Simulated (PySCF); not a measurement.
# C4H14AsB: results and run times by method

C4H14AsB (SMILES [BH3-][AsH2+]C(C)CC) has 20 atoms, and is taken here as neutral and with spin multiplicity 1. An NMR calculation at the PBE0/pcSseg-1 level (196 basis functions) took 79 s in PySCF, on 1 thread of an Arm Neoverse N1.

Neighbour distances include: C–As 1.99 Å, B–As 2.05 Å, C–C 1.52 to 1.53 Å, As–H 1.49 Å. NMR calculations with field gradients, computed with PySCF 2.14.0 (with in-house routines). Settings: pcSseg-1 (196 functions); density fitting. Each one ran with 1 thread of an Arm Neoverse N1.
- KT3: 91 s; mean C shielding 157.3 ppm, mean H shielding 29.82 ppm, HOMO–LUMO gap 6.41 eV
- PBE0 (also fields on a grid): 79 s; mean C shielding 161.1 ppm, mean H shielding 29.82 ppm, HOMO–LUMO gap 8.48 eV

No ratio is drawn from the two times, since the runs differ in settings.

Times are wall-clock times, each measured once on a host shared with other jobs, which makes it rough. Results belong to these settings; their convergence is not shown here.
